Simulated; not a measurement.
# How long does CCSD(T) take for SnHClF?

SnHClF has 4 atoms, and is taken here with a charge of +1 and with spin multiplicity 1. A run at the CCSD(T)/def2-TZVPP level (137 basis functions) finished in 9.5 s, on 2 threads of an AMD EPYC 7R43 (Zen 3). Every run below took under ten seconds.

Neighbour distances: Sn–Cl 2.28 Å, Sn–F 2.43 Å, F–H 0.93 Å. Single points, computed with an electronic-structure code. Settings: def2-TZVPP (137 functions); core potential. Each run used 2 threads of an AMD EPYC 7R43 (Zen 3).
- PBE-D4: 1.2 s; energy −774.52728 hartree
- r²SCAN-D4: 2.4 s; energy −774.81133 hartree
- B3LYP-D4: 1.9 s; energy −774.90067 hartree
- PBE0-D4: 1.7 s; energy −774.56544 hartree, HOMO–LUMO gap 5.94 eV
- ωB97M-V: 4.8 s; energy −774.70946 hartree
- CCSD(T) (10 frozen orbitals): 9.5 s; energy −773.52314 hartree, correlation energy −0.76910 hartree

On like hardware and at like settings, r²SCAN-D4 took about 2.0 times as long as PBE-D4, ωB97M-V about 4.0 times and CCSD(T) about 7.9 times.

The CCSD(T) run was launched with `dft run in.yaml --threads 2 --pin off --events-out ev --progress --plain --max-ram 4352MiB`.

Times are wall-clock times, each measured once on a host shared with other jobs, which makes it rough. The times of the program are those of a development build of December 2026. Unless noted, its times include a search for a lower state from other starts. Results belong to these settings; their convergence is not shown here.
